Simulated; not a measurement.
# How long does r²SCAN take for CH5BFLiSi?

CH5BFLiSi has 10 atoms, and is taken here as neutral and with spin multiplicity 1. A run at the r²SCAN-D4/def2-SVP level (94 basis functions) needed 3.6 s, on 2 threads of an Intel Xeon at 2.5 GHz (Skylake/Cascade Lake). Every run below took under ten seconds.

Neighbour distances include: Si–C 1.77 Å, B–F 1.35 Å, Li–F 1.89 Å, B–C 1.50 Å. Single points, run with an electronic-structure code. Each run used 2 threads of an Intel Xeon at 2.5 GHz (Skylake/Cascade Lake).

| Method | Basis | Energy (hartree) | Wall time | Notes |
| --- | --- | --- | --- | --- |
| r²SCAN-D4 | def2-SVP (94 functions) | −462.43756 | 3.6 s | no search from other starts |
| HF | STO-3G (34 functions) | −455.66107 | 0.33 s |  |

No cost ratio is given, since the runs differ in settings.

The r²SCAN-D4/def2-SVP run was launched with `dft run input.yaml --threads 2 --pin off --max-ram 4350MiB --events-out events.jsonl --progress --plain --runs-dir runs`.

Times are wall-clock times, each measured once on a shared host, where other jobs can slow it. The times of the program are those of a development build of December 2026. Unless noted, its times include a search for a lower state from other starts. Results belong to these settings; their convergence is not shown here.
